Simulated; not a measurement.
CH8AlFN2 at 3 levels of theory: results, times and hardware

CH8AlFN2 (SMILES C[NH][AlH-]([NH3+])[F]) has 13 atoms, and is taken here as neutral and with spin multiplicity 1. A run at the CCSD(T)/def2-SVP level (114 basis functions) took 15 s, on 2 threads of an Arm Neoverse V1. Every run below took under a minute.

Neighbour distances include: Al–F 1.70 Å, Al–N 1.80 to 2.06 Å, C–N 1.44 Å, Al–H 1.60 Å. Single points, computed with an electronic-structure code. Hardware for each run: 2 threads of an Arm Neoverse V1.

Method   Basis                       Energy (hartree)  Correlation energy (hartree)  Wall time  Notes
MP2      def2-TZVPP (278 functions)  −494.00011        −0.96015                      8.4 s      9 frozen orbitals
CCSD(T)  def2-SVP (114 functions)    −493.47359        −0.82260                      15 s       9 frozen orbitals

No cost ratio is given, since the runs differ in settings.

Another geometry was used too. Neighbour distances include: Al–F 1.66 Å, Al–N 1.80 to 2.09 Å, C–N 1.45 Å, Al–H 1.53 Å. Single point, computed with an electronic-structure code. Settings: def2-SVP (114 functions); no search from other starts. r²SCAN-D4 took 2.6 s on 2 threads of an Arm Neoverse V1. Result: energy −494.39950 hartree.

The CCSD(T)/def2-SVP run was launched with:
    dft run input.yaml --threads 2 --pin off --max-ram 4350MiB --events-out events.jsonl --progress --plain --runs-dir runs

Each time is the wall time of a single run on a shared host, where other jobs can slow it. The times of the program are those of a development build of December 2026. Unless noted, its times include a search for a lower state from other starts. The results hold for the settings shown, and need not be converged.
